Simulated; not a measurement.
Timings for C4H4BFN2: r²SCAN, CCSD(T) and more

C4H4BFN2 (SMILES Bc1cncnc1F) has 12 atoms, and is taken here as neutral and with spin multiplicity 1. A run at the CCSD(T)/def2-SVP level (132 basis functions) finished in 41 s, on 2 threads of an Intel Xeon at 2.7 GHz. Every run below took under a minute.

Neighbour distances include: C–F 1.33 Å, C–N 1.32 to 1.34 Å, C–C 1.42 Å, B–C 1.54 Å. Single points, run with an electronic-structure code. Each run used 2 threads of an Intel Xeon at 2.7 GHz.

Method   Basis                       Energy (hartree)  Correlation energy (hartree)  Wall time  Notes
MP2      def2-TZVPP (304 functions)  −388.29654        −1.34037                      20 s       8 frozen orbitals
CCSD(T)  def2-SVP (132 functions)    −387.67078        −1.16258                      41 s       8 frozen orbitals

No cost ratio is given, since the runs differ in settings.

Another geometry was used too. Neighbour distances include: C–F 1.33 Å, C–N 1.31 to 1.32 Å, C–C 1.40 Å, B–C 1.55 Å. Single point, computed with an electronic-structure code. Settings: def2-SVP (132 functions); no search from other starts. r²SCAN-D4 took 3.9 s on 2 threads of an Intel Xeon at 2.7 GHz. Result: energy −388.50506 hartree, HOMO–LUMO gap 3.24 eV.

The CCSD(T)/def2-SVP run was launched with:
    dft run input.yaml --threads 2 --pin off --max-ram 5220MiB --events-out events.jsonl --progress --plain --runs-dir runs

Times are wall-clock times, each measured once on a host shared with other jobs, which makes it rough. The times of the program are those of a development build of December 2026. Unless noted, its times include a search for a lower state from other starts. The results hold for the settings shown, and need not be converged.
